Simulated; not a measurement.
# Ag13Cu3I16 at 2 levels of theory: results, times and hardware

The system is a periodic cell of composition Ag13Cu3I16. A run at the HSE06 level (64 atoms, 1×1×1 k mesh) finished in 65 s, on one NVIDIA GB200 GPU and 8 threads of an Arm Neoverse V2.

Cell: 64 atoms, space group P1, edges of 12.697 Å, angles of 90°, 31.98 Å³ per atom. Single point with forces, populations and analysis of states, run with an electronic-structure code. Settings: plane waves to 420 eV with PAW; a 1×1×1 k mesh; no spin polarisation. HSE06 took 65 s on one NVIDIA GB200 GPU and 8 threads of an Arm Neoverse V2. Result: gap 2.45 eV, largest force 0.094 eV/Å.

Starting cell: 64 atoms, space group P1, edges of 12.708 Å, angles of 90°, 32.06 Å³ per atom. Relaxation of the atoms and part of the cell, run with an electronic-structure code. Further output: populations. Settings: plane waves to 420 eV with PAW; a 1×1×1 shifted k mesh; no spin polarisation; symmetry off. PBEsol took 8.1 s on one NVIDIA GB200 GPU and 8 threads of an Arm Neoverse V2. Result: relaxed volume 31.98 Å³/atom, gap 1.83 eV.

The HSE06 run was launched with `dft run in.yaml --threads 8 --pin off --max-ram 118750MiB --runs-dir r --events-out ev --progress --plain --backend cuda --devices 0, --max-vram 170GiB`.

Times are wall-clock times, each measured once on a host shared with other jobs, which makes it rough. Other jobs may have used the GPU too. The program was a development build of December 2026, and later builds may differ in speed. Gaps are read on the k mesh, which can miss the band edges. The results hold for the settings shown, and need not be converged.
